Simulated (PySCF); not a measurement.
# Timings for C4H5F3: KT3, PBE0 and more

C4H5F3 (SMILES FC(F)(F)C1CC1) has 12 atoms, and is taken here as neutral and with spin multiplicity 1. An NMR calculation at the PBE0/pcSseg-1 level (144 basis functions) finished in 9.6 s in PySCF, on 1 thread of an Arm Neoverse V2. Every run below took under ten seconds.

Neighbour distances: C–F 1.34 to 1.35 Å, C–C 1.49 to 1.50 Å, C–H 1.08 Å. NMR calculations, computed with PySCF 2.14.0 (with in-house routines). Settings: density fitting. Each one ran with 1 thread of an Arm Neoverse V2.

| Method | Basis | Mean C shielding (ppm) | Mean H shielding (ppm) | HOMO–LUMO gap (eV) | Wall time | Notes |
| --- | --- | --- | --- | --- | --- | --- |
| KT3 | MINI (40 functions) | 192.4 | 29.24 | 9.56 | 5.7 s |  |
| OLYP | 3-21G (73 functions) | 165.8 | 32.30 | 9.48 | 3.8 s | also field gradients |
| PBE0 | pcSseg-1 (144 functions) | 146.6 | 30.83 | 10.58 | 9.6 s | also field gradients |

No ratio to KT3/MINI is drawn for PBE0/pcSseg-1, since the runs differ in settings.

Each time is the wall time of a single run on a shared host, where other jobs can slow it. Results belong to these settings; their convergence is not shown here.
